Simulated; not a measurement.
# Timings for NiCd5Se4Cl4: PBE, RPA@PBE and more

NiCd5Se4Cl4 has 14 atoms, and is taken here as neutral and with spin multiplicity 3, which need not be its ground state. A run at the RPA@PBE/def2-SVP level (386 basis functions) finished in 19 s, on one NVIDIA H100 GPU and 2 threads of an AMD EPYC 7R13 (Zen 3), building on an earlier run. Every run below took under a minute.

Neighbour distances include: Cd–Cd 3.15 to 3.32 Å, Cd–Se 2.53 to 2.70 Å, Ni–Cd 3.04 Å, Cd–Cl 2.34 to 2.93 Å. Single points, computed with an electronic-structure code. Settings: unrestricted; no search from other starts; core potential; started from an earlier run. Each one ran with one NVIDIA H100 GPU and 2 threads of an AMD EPYC 7R13 (Zen 3).
- PBE-D4 (def2-SVP, 386 functions): 17 s; energy −13790.25929 hartree
- r²SCAN-D4 (def2-TZVP, 585 functions; density fitting; also forces): 19 s; energy −13795.00235 hartree, dipole 7.95 D
- PBE0-D4 (def2-SVP, 386 functions): 28 s; energy −13790.68176 hartree
- PBE-QIDH (def2-TZVP, 585 functions; 61 frozen orbitals; density fitting): 33 s; energy −13790.45951 hartree
- MP2 (def2-SVP, 386 functions; 61 frozen orbitals): 23 s; energy −13780.70183 hartree, correlation energy −3.66013 hartree
- RPA@PBE (def2-SVP, 386 functions; 61 frozen orbitals): 19 s; energy −13781.89936 hartree, correlation energy −5.22522 hartree

No ratio to PBE-D4/def2-SVP is drawn for the higher levels, because of different settings or a start from an earlier run.

The RPA@PBE/def2-SVP run was launched with `dft run in.yaml --threads 2 --pin off --events-out ev --progress --plain --max-ram 32768MiB --backend cuda --devices 0, --max-vram 18GiB`.

Each time is the wall time of a single run on a shared host, where other jobs can slow it. Other jobs may have used the GPU too. The program was a development build of December 2026, and later builds may differ in speed. Results belong to these settings; their convergence is not shown here.
